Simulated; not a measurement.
# Timings for Cr3Au: PBEsol and r²SCAN

The system is a crystal of composition Cr3Au. A run at the r²SCAN level (4 atoms, 4×4×4 k mesh) finished in 40 s, on 1 thread of an AMD EPYC (Zen 3). Every run below took under a minute.

Cell: 4 atoms, space group Im-3m, edges of 5.125 Å, angles of 109.5°, 25.91 Å³ per atom. Single point with forces, stress and populations, computed with an electronic-structure code. Settings: plane waves to 500 eV with PAW; a 4×4×4 k mesh; spin-polarised. r²SCAN took 40 s on 1 thread of an AMD EPYC (Zen 3). Result: no gap, pressure −7.2 GPa, net moment 14.62 μB.

Another cell: 4 atoms, space group Im-3m, edges of 5.080 Å, angles of 109.5°, 25.23 Å³ per atom. Single point with forces, stress and populations, run with an electronic-structure code. Settings: plane waves to 420 eV with PAW; a 4×4×4 k mesh; spin-polarised. PBEsol took 6.6 s on 1 thread of an Arm Neoverse V1. Result: no gap, pressure −9.4 GPa, net moment 13.72 μB.

The r²SCAN run was launched with `dft run input.yaml --threads 1 --pin off --max-ram 2560MiB --backend cpu --events-out ev --progress --plain --runs-dir out`.

Each time is the wall time of a single run on a shared host, where other jobs can slow it. The program was a development build of December 2026, and later builds may differ in speed. Some runs may not have reached the lowest state. Results belong to these settings; their convergence is not shown here.
